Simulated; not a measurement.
# How long does r²SCAN take for C3H5ClF?

C3H5ClF has 10 atoms, and is taken here with a charge of +1 and with spin multiplicity 1. A run at the r²SCAN-D4/def2-SVP level (99 basis functions) took 1.7 s, on 2 threads of an Arm Neoverse V1. Every run below took under ten seconds.

Neighbour distances include: C–Cl 1.79 Å, C–C 1.29 Å, Cl–H 1.30 Å, F–H 0.93 Å. No bond of normal length joins C3H4Cl and HF, which come within 2.85 Å. Single points, run with an electronic-structure code. Each one ran with 2 threads of an Arm Neoverse V1.

| Method | Basis | Energy (hartree) | Wall time | Notes |
| --- | --- | --- | --- | --- |
| r²SCAN-D4 | def2-SVP (99 functions) | −676.49624 | 1.7 s | no search from other starts |
| HF | STO-3G (34 functions) | −667.27215 | 0.14 s |  |

No cost ratio is given, since the runs differ in settings.

The r²SCAN-D4/def2-SVP run was launched with `dft run input.yaml --threads 2 --pin off --max-ram 4350MiB --events-out events.jsonl --progress --plain --runs-dir runs`.

Times are wall-clock times, each measured once on a shared host, where other jobs can slow it. The program was a development build of December 2026, and later builds may differ in speed. Unless noted, its times include a search for a lower state from other starts. The results hold for the settings shown, and need not be converged.
